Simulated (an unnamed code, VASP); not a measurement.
The cost of calculations on AlSi15C15

The system is a supercell of composition AlSi15C15 with a charge of +2 per cell. A run at the PBE0 level (31 atoms, 1×1×1 k mesh) finished in 2.2 min in VASP, on one NVIDIA H100 GPU and 1 MPI rank on an AMD EPYC 7R13 (Zen 3).

Cell: 31 atoms, edges of 6.188, 6.188 and 10.129 Å, angles of 90°, 90° and 120°, 10.83 Å³ per atom. Single points with forces, stress and populations, computed with VASP 6.6.1. Settings: plane waves to 520 eV with PAW (Al, C, Si); a 1×1×1 k mesh; spin-polarised; total moment held.

Method  Largest force (eV/Å)  Net moment (μB)  Wall time  Hardware                                             Notes
PBE     0.020                 1.00             2.5 min    1 MPI rank, Intel Xeon (Emerald Rapids)
PBE0    0.336                 1.00             2.2 min    1 × NVIDIA H100 + 1 MPI rank, AMD EPYC 7R13 (Zen 3)  PRECFOCK = Fast; also fields on a grid

No cost ratio is given, since the runs differ in hardware and settings. The time of PBE0 includes a first step with PBE, which took 40 s.

Cell: 31 atoms, edges of 6.188, 6.188 and 10.129 Å, angles of 90°, 90° and 120°, 10.83 Å³ per atom. Its atoms' positions may differ from those above. Single points with forces, run with the unnamed code. Settings: spin-polarised; total moment held. Each run used 8 threads of an Arm Neoverse V1.

Method  Basis                         k mesh         Gap (eV)  Largest force (eV/Å)  Net moment (μB)
PBE     PAW (an earlier set), 420 eV  2×2×2 shifted  none      0.751                 1.00
r²SCAN  PAW (an earlier set), 500 eV  1×1×1 shifted  0.92      0.161                 1.00

Each step of the PBE0 run was launched with:
    mpirun -np 1 vasp_gam > vasp.out

Each time is the wall time of a single run on a shared host, where other jobs can slow it. Other jobs may have used the GPU too. Gaps lie between the cell's highest filled and lowest empty level on the k mesh. The 1×1×1 and 2×2×2 meshes are coarse, and a denser one would cost more. Results belong to these settings; their convergence is not shown here.
